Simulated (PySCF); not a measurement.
# What PBE and B3LYP cost for C11H15NO2

C11H15NO2 (SMILES CNCc1ccc(C2OCCO2)cc1) has 29 atoms, and is taken here as neutral and with spin multiplicity 1. An NMR calculation at the B3LYP/pcSseg-1 level (313 basis functions) took 2.3 min in PySCF, on 1 thread of an Intel Xeon at 2.3 GHz. Every run below took under five minutes.

Neighbour distances include: C–O 1.41 Å, C–N 1.45 to 1.46 Å, C–C 1.38 to 1.55 Å, N–H 1.02 Å. NMR calculations, run with PySCF 2.14.0 (with in-house routines). Settings: pcSseg-1 (313 functions); density fitting. Each one ran with 1 thread of an Intel Xeon at 2.3 GHz.
- PBE: 3.1 min; mean C shielding 77.3 ppm, mean H shielding 27.12 ppm, HOMO–LUMO gap 3.66 eV
- B3LYP: 2.3 min; mean C shielding 75.4 ppm, mean H shielding 27.37 ppm, HOMO–LUMO gap 5.53 eV
- PBE0: 2.1 min; mean C shielding 81.5 ppm, mean H shielding 27.23 ppm, HOMO–LUMO gap 5.94 eV

On like hardware and at like settings, PBE0 took about 0.68 times as long as PBE. A ratio under one can come from fewer iterations or a quieter host.

Each time is the wall time of a single run on a host shared with other jobs, which makes it rough. The results hold for the settings shown, and need not be converged.
